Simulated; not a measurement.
# How long does B97 take for C2H5AlFGa?

C2H5AlFGa has 10 atoms, and is taken here with a charge of +1 and with spin multiplicity 2. A run at the B97/aug-cc-pVDZ level (177 basis functions) needed 5.5 min, on 4 threads of an Arm Neoverse V1. Every run below took under ten minutes.

Neighbour distances include: Ga–Al 2.51 Å, Ga–C 1.98 Å, C–F 1.36 Å, C–C 1.33 Å. Single points, computed with an electronic-structure code. Settings: aug-cc-pVDZ (177 functions); unrestricted. Hardware for each run: 4 threads of an Arm Neoverse V1.

| Method | Energy (hartree) | Wall time | Notes |
| --- | --- | --- | --- |
| B97 | −2345.76197 | 5.5 min | no search from other starts |
| r²SCANh-D3(BJ)-ATM | −2345.78365 | 70 s | also forces |

No cost ratio is given, since the runs differ in settings.

The B97 run was launched with `dft run in.yaml --threads 4 --pin off --events-out ev --progress --plain --max-ram 10444MiB`.

Times are wall-clock times, each measured once on a shared host, where other jobs can slow it. The times of the program are those of a development build of December 2026. Unless noted, its times include a search for a lower state from other starts. The results hold for the settings shown, and need not be converged.
